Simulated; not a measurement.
# What HF and r²SCAN cost for C5H3FOS

C5H3FOS (SMILES Fc1cccoc1=S) has 11 atoms, and is taken here as neutral and with spin multiplicity 1. A run at the r²SCAN-D4/def2-SVP level (131 basis functions) took 2.2 s, on 4 threads of an Arm Neoverse V1. Every run below took under ten seconds.

Neighbour distances include: C–S 1.64 Å, C–F 1.33 Å, C–O 1.33 to 1.36 Å, C–C 1.35 to 1.44 Å. Single points, run with an electronic-structure code. Each one ran with 4 threads of an Arm Neoverse V1.
- r²SCAN-D4 (def2-SVP, 131 functions; no search from other starts): 2.2 s; energy −764.94258 hartree
- HF (STO-3G, 47 functions): 0.20 s; energy −753.74947 hartree

No cost ratio is given, since the runs differ in settings.

The r²SCAN-D4/def2-SVP run was launched with `dft run input.yaml --threads 4 --pin off --max-ram 7830MiB --events-out events.jsonl --progress --plain --runs-dir runs`.

Each time is the wall time of a single run on a shared host, where other jobs can slow it. The times of the program are those of a development build of December 2026. Unless noted, its times include a search for a lower state from other starts. Results belong to these settings; their convergence is not shown here.
